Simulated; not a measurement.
# CH5GeK: results and run times by method

CH5GeK has 8 atoms, and is taken here as neutral and with spin multiplicity 1. A run at the r²SCAN-D4/def2-SVP level (95 basis functions) took 2.1 s, on 2 threads of an Intel Xeon at 2.7 GHz.

Neighbour distances include: Ge–C 2.07 Å, K–C 3.12 Å, Ge–H 1.62 Å, K–H 2.53 Å. Single points, run with an electronic-structure code. Each run used 2 threads of an Intel Xeon at 2.7 GHz.
- r²SCAN-D4 (def2-SVP, 95 functions; no search from other starts): 2.1 s; energy −2717.55160 hartree
- HF (STO-3G, 41 functions): 0.37 s; energy −2685.03193 hartree

No ratio is drawn from the two times, since the runs differ in settings.

The r²SCAN-D4/def2-SVP run was launched with `dft run input.yaml --threads 2 --pin off --max-ram 4350MiB --events-out events.jsonl --progress --plain --runs-dir runs`.

Times are wall-clock times, each measured once on a shared host, where other jobs can slow it. The times of the program are those of a development build of December 2026. Unless noted, its times include a search for a lower state from other starts. Results belong to these settings; their convergence is not shown here.
